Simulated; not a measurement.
# Ge4Te: results and run times by method

Ge4Te has 5 atoms, and is taken here with a charge of +1 and with spin multiplicity 2. A run at the PBE0-D4/def2-TZVP level (242 basis functions) needed 20 s, on 4 threads of an Arm Neoverse V2.

Neighbour distances: Ge–Te 2.74 to 2.79 Å, Ge–Ge 2.52 to 2.77 Å. Single points, computed with an electronic-structure code. Settings: def2-TZVP (242 functions); unrestricted; no search from other starts; core potential. Each one ran with 4 threads of an Arm Neoverse V2.
- PBE-D4 (started from an earlier run): 7.0 s; energy −8574.67844 hartree
- r²SCAN-D4 (started from an earlier run): 20 s; energy −8575.97280 hartree
- PBE0-D4: 20 s; energy −8574.88181 hartree

No ratio to PBE-D4 is drawn for r²SCAN-D4 or PBE0-D4, because of different settings or a start from an earlier run.

The PBE0-D4 run was launched with `dft run in.yaml --threads 4 --pin off --events-out ev --progress --plain --max-ram 4787MiB`.

Each time is the wall time of a single run on a shared host, where other jobs can slow it. The times of the program are those of a development build of December 2026. The results hold for the settings shown, and need not be converged.
